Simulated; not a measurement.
The cost of calculations on CH8Si2Sn

CH8Si2Sn (SMILES [SiH3][CH2][Sn][SiH3]) has 12 atoms, and is taken here as neutral and with spin multiplicity 1. A run at the r²SCAN-D4/def2-SVP level (116 basis functions) finished in 1.2 s, on 2 threads of an Intel Xeon 6975P-C (Granite Rapids).

Neighbour distances include: Sn–Si 2.61 Å, Sn–C 2.26 Å, Si–C 1.90 Å, Si–H 1.46 to 1.48 Å. Single points, computed with an electronic-structure code. Each run used 2 threads of an Intel Xeon 6975P-C (Granite Rapids).

Method     Basis                     Energy (hartree)  Wall time  Notes
r²SCAN-D4  def2-SVP (116 functions)  −835.95397        1.2 s      no search from other starts; core potential
HF         STO-3G (58 functions)     −6576.54859       0.38 s

No ratio is drawn from the two times, since the runs differ in settings.

The r²SCAN-D4/def2-SVP run was launched with:
    dft run input.yaml --threads 2 --pin off --max-ram 4350MiB --events-out events.jsonl --progress --plain --runs-dir runs

Each time is the wall time of a single run on a shared host, where other jobs can slow it. The program was a development build of December 2026, and later builds may differ in speed. Unless noted, its times include a search for a lower state from other starts. Results belong to these settings; their convergence is not shown here.
